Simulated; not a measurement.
# The cost of calculations on NiSi

NiSi (SMILES [Si]=[Ni]) has 2 atoms, and is taken here as neutral and with spin multiplicity 1. A geometry optimisation at the B2PLYP/def2-TZVPP level (106 basis functions) needed 24 s, on 2 threads of an Arm Neoverse V2. Every run below took under a minute.

Neighbour distances at the start: Ni–Si 2.00 Å. Geometry optimisations, computed with an electronic-structure code. Settings: def2-TZVPP (106 functions). Each run used 2 threads of an Arm Neoverse V2.
- PBE-D4: 8.7 s; energy −1797.39939 hartree, dipole 0.50 D
- r²SCAN-D4: 17 s; energy −1797.71022 hartree, dipole 0.97 D
- B3LYP-D4: 4.3 s; energy −1797.81115 hartree, dipole 0.62 D
- B2PLYP (10 frozen orbitals): 24 s; energy −1797.51622 hartree

No ratio to PBE-D4 is drawn for r²SCAN-D4, B3LYP-D4 or B2PLYP, because of possibly different numbers of steps.

The B2PLYP run was launched with `dft run input.yaml --threads 2 --pin off --max-ram 5120MiB --backend cpu --events-out ev --progress --plain --runs-dir out`.

Each time is the wall time of a single run on a host shared with other jobs, which makes it rough. The times of the program are those of a development build of December 2026. Unless noted, its times include a search for a lower state from other starts. The results hold for the settings shown, and need not be converged.
